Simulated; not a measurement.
ZnAl4 at 7 levels of theory: results, times and hardware

ZnAl4 has 5 atoms, and is taken here with a charge of +1 and with spin multiplicity 2. A run at the MP2/def2-TZVP level (196 basis functions) needed 7.0 s, on 4 threads of an Arm Neoverse V2, building on an earlier run. Every run below took under a minute.

Neighbour distances: Zn–Al 2.47 to 3.01 Å, Al–Al 2.68 to 2.75 Å. Single points, computed with an electronic-structure code. Settings: def2-TZVP (196 functions); unrestricted; no search from other starts; started from an earlier run. Hardware for each run: 4 threads of an Arm Neoverse V2.

Method        Energy (hartree)  Correlation energy (hartree)  Wall time  Notes
PBE-D4        −2748.09112       –                             4.7 s      also forces
revPBE-D4     −2748.57431       –                             4.4 s
r²SCAN-D4     −2748.74149       –                             29 s
CAM-B3LYP-D4  −2748.96244       –                             21 s
PBE0-D4       −2748.17606       –                             10 s
r²SCAN0-D4    −2748.67802       –                             40 s
MP2           −2745.86337       −0.65476                      7.0 s      29 frozen orbitals

No ratio to PBE-D4 is drawn for the higher levels, since the runs differ in settings. ⟨S²⟩ of the unrestricted determinant reaches 1.41, against 0.75 for a pure spin state.

The MP2 run was launched with:
    dft run in.yaml --threads 4 --pin off --events-out ev --progress --plain --max-ram 4787MiB

Each time is the wall time of a single run on a host shared with other jobs, which makes it rough. The times of the program are those of a development build of December 2026. Results belong to these settings; their convergence is not shown here.
